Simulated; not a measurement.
# Timings for C3H4BClN2: r²SCAN, CCSD(T) and more

C3H4BClN2 (SMILES Bc1[nH]cnc1Cl) has 11 atoms, and is taken here as neutral and with spin multiplicity 1. A run at the CCSD(T)/def2-SVP level (122 basis functions) needed 69 s, on 2 threads of an AMD EPYC (Zen 3). Every run below took under five minutes.

Neighbour distances include: C–Cl 1.72 Å, C–N 1.34 to 1.40 Å, C–C 1.42 Å, B–C 1.51 Å. Single points, computed with an electronic-structure code. Hardware for each run: 2 threads of an AMD EPYC (Zen 3).

| Method | Basis | Energy (hartree) | Correlation energy (hartree) | Wall time | Notes |
| --- | --- | --- | --- | --- | --- |
| MP2 | def2-TZVPP (284 functions) | −710.25944 | −1.15985 | 38 s | 11 frozen orbitals |
| CCSD(T) | def2-SVP (122 functions) | −709.67116 | −1.00962 | 69 s | 11 frozen orbitals |

No ratio is drawn from the two times, since the runs differ in settings.

Another geometry was used too. Neighbour distances include: C–Cl 1.69 Å, C–N 1.31 to 1.39 Å, C–C 1.40 Å, B–C 1.51 Å. Single point, run with an electronic-structure code. Settings: def2-SVP (122 functions); no search from other starts. r²SCAN-D4 took 6.6 s on 2 threads of an AMD EPYC (Zen 3). Result: energy −710.76667 hartree, HOMO–LUMO gap 3.70 eV.

The CCSD(T)/def2-SVP run was launched with `dft run input.yaml --threads 2 --pin off --max-ram 5220MiB --events-out events.jsonl --progress --plain --runs-dir runs`.

Times are wall-clock times, each measured once on a host shared with other jobs, which makes it rough. The times of the program are those of a development build of December 2026. Unless noted, its times include a search for a lower state from other starts. Results belong to these settings; their convergence is not shown here.
